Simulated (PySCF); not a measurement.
# C7H5NS: results and run times by method

C7H5NS (SMILES N#CSc1ccccc1) has 14 atoms, and is taken here as neutral and with spin multiplicity 1. An NMR calculation at the PBE0/pcSseg-2 level (401 basis functions) took 4.2 min in PySCF, on 2 threads of an Intel Xeon at 2.5 GHz. Every run below took under ten minutes.

Neighbour distances: C–S 1.68 to 1.78 Å, C–N 1.16 Å, C–C 1.39 Å, C–H 1.08 Å. NMR calculations, run with PySCF 2.14.0 (with in-house routines). Settings: pcSseg-2 (401 functions); density fitting. Hardware for each run: 2 threads of an Intel Xeon at 2.5 GHz.

| Method | Mean C shielding (ppm) | Mean H shielding (ppm) | HOMO–LUMO gap (eV) | Wall time | Notes |
| --- | --- | --- | --- | --- | --- |
| KT3 | 56.2 | 23.99 | 4.36 | 4.3 min |  |
| B97-2 | 49.4 | 23.77 | 6.06 | 3.5 min |  |
| PBE0 | 47.1 | 23.58 | 6.34 | 4.2 min | also field gradients |
| ωB97X-D | 45.7 | 23.68 | 9.91 | 5.1 min |  |

At the same numerical settings on the same kind of machine, ωB97X-D took about 1.2 times as long as KT3. No ratio to KT3 is drawn for PBE0, since the runs differ in settings.

Each time is the wall time of a single run on a shared host, where other jobs can slow it. The results hold for the settings shown, and need not be converged.
